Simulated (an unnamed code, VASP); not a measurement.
# La2Al2Si4: results and run times by method

The system is a disordered cell of composition La2Al2Si4. A run at the r²SCAN level (8 atoms, 3×4×4 shifted k mesh) took 8.8 min in VASP, with 1 MPI rank on an AMD EPYC 7R13 (Zen 3).

Cell: 8 atoms, edges of 6.087, 5.702 and 5.514 Å, angles of 105.8°, 91.2° and 100.5°, 22.57 Å³ per atom. Single point with forces and stress, computed with VASP 6.6.1. Settings: plane waves to 440 eV with PAW (Al, La, Si); a 3×4×4 shifted k mesh; no spin polarisation. r²SCAN took 8.8 min with 1 MPI rank on an AMD EPYC 7R13 (Zen 3). Result: no gap, pressure 2.0 GPa, largest force 1.244 eV/Å.

The forces show that the atoms are well away from equilibrium. The time of r²SCAN includes a first step with PBE, which took 84 s. A busy host probably lengthened the run of r²SCAN.

Another structure of this composition: 8 atoms, edges of 5.801, 5.605 and 6.439 Å, angles of 78.4°, 109.3° and 92.8°, 24.18 Å³ per atom. Single point with forces, stress, DOS, populations and fields on a grid, run with the unnamed code. Settings: plane waves to 420 eV with PAW; a 4×4×3 shifted k mesh; no spin polarisation; started from an earlier run; BLYP. Result: no gap, pressure 2.1 GPa, largest force 0.790 eV/Å.

The forces show that the atoms are well away from equilibrium.

Each step of the r²SCAN run was launched with `mpirun -np 1 vasp_std > vasp.out`.

Times are wall-clock times, each measured once on a shared host, where other jobs can slow it. The unnamed code was a development build of December 2026. The results hold for the settings shown, and need not be converged.
